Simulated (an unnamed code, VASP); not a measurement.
# Timings for AlB2N3: PBE, HSE06 and more

The system is a crystal of composition AlB2N3. A run at the HSE06 level (6 atoms, 6×6×2 k mesh) finished in 11 s in the unnamed code, on 4 threads of an Arm Neoverse V2.

Cell: 6 atoms, space group P3m1, edges of 2.750, 2.750 and 6.761 Å, angles of 90°, 90° and 120°, 7.38 Å³ per atom. Single points with forces, stress and bands on a path, computed with the unnamed code. Settings: no spin polarisation. Each run used 4 threads of an Arm Neoverse V2.
- PBE (plane waves to 420 eV with PAW; 12×12×4 mesh; also fields on a grid): 2.1 s; gap 3.12 eV, pressure 4.7 GPa, largest force 0.307 eV/Å
- r²SCAN (plane waves to 500 eV with PAW; 12×12×4 mesh; also fields on a grid): 3.9 s; gap 3.68 eV, pressure 0.0 GPa, largest force 0.004 eV/Å
- HSE06 (plane waves to 420 eV with PAW; 6×6×2 mesh): 11 s; gap 4.38 eV, pressure −2.8 GPa, largest force 0.141 eV/Å
- PBE0 (plane waves to 420 eV with PAW; 6×6×2 mesh): 11 s; gap 5.13 eV, pressure −2.9 GPa, largest force 0.132 eV/Å

No ratio to PBE is drawn for r²SCAN, HSE06 or PBE0, since the runs differ in settings.

Starting cell: 6 atoms, space group P3m1, edges of 2.763, 2.763 and 6.805 Å, angles of 90°, 90° and 120°, 7.50 Å³ per atom. Relaxation of cell and atoms, run with VASP 6.6.1. Settings: plane waves to 660 eV with PAW (Al, B, N); a 12×12×4 k mesh; no spin polarisation; r²SCAN. Result: relaxed volume 7.40 Å³/atom, gap 3.67 eV.

r²SCAN includes a first relaxation with PBE.

The HSE06 run was launched with `dft run input.yaml --threads 4 --pin off --max-ram 6451MiB --backend cpu --events-out ev --progress --plain --runs-dir out`.

Times are wall-clock times, each measured once on a shared host, where other jobs can slow it. The times of the unnamed code are those of a development build of December 2026. Gaps are read on the k mesh, which can miss the band edges. Results belong to these settings; their convergence is not shown here.
